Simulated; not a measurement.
# CHBS: results and run times by method

CHBS has 4 atoms, and is taken here as neutral and with spin multiplicity 1. A run at the CCSD(T)/def2-TZVPP level (118 basis functions) took 7.0 s, on 2 threads of an Arm Neoverse V1.

Neighbour distances: B–S 1.71 Å, B–C 1.45 Å, S–H 1.35 Å. Single points, run with an electronic-structure code. Settings: def2-TZVPP (118 functions). Each run used 2 threads of an Arm Neoverse V1.

| Method | Energy (hartree) | Correlation energy (hartree) | HOMO–LUMO gap (eV) | Wall time | Notes |
| --- | --- | --- | --- | --- | --- |
| PBE-D4 | −461.31449 | – | – | 1.6 s |  |
| r²SCAN-D4 | −461.50153 | – | – | 3.6 s |  |
| B3LYP-D4 | −461.60423 | – | – | 1.4 s |  |
| PBE0-D4 | −461.34776 | – | 2.28 | 1.3 s |  |
| ωB97M-V | −461.53113 | – | – | 10 s |  |
| CCSD(T) | −460.95052 | −0.44117 | – | 7.0 s | 7 frozen orbitals |

On like hardware and at like settings, r²SCAN-D4 took about 2.3 times as long as PBE-D4, ωB97M-V about 6.5 times and CCSD(T) about 4.5 times.

The CCSD(T) run was launched with `dft run in.yaml --threads 2 --pin off --events-out ev --progress --plain --max-ram 4352MiB`.

Times are wall-clock times, each measured once on a shared host, where other jobs can slow it. The times of the program are those of a development build of December 2026. Unless noted, its times include a search for a lower state from other starts. Results belong to these settings; their convergence is not shown here.
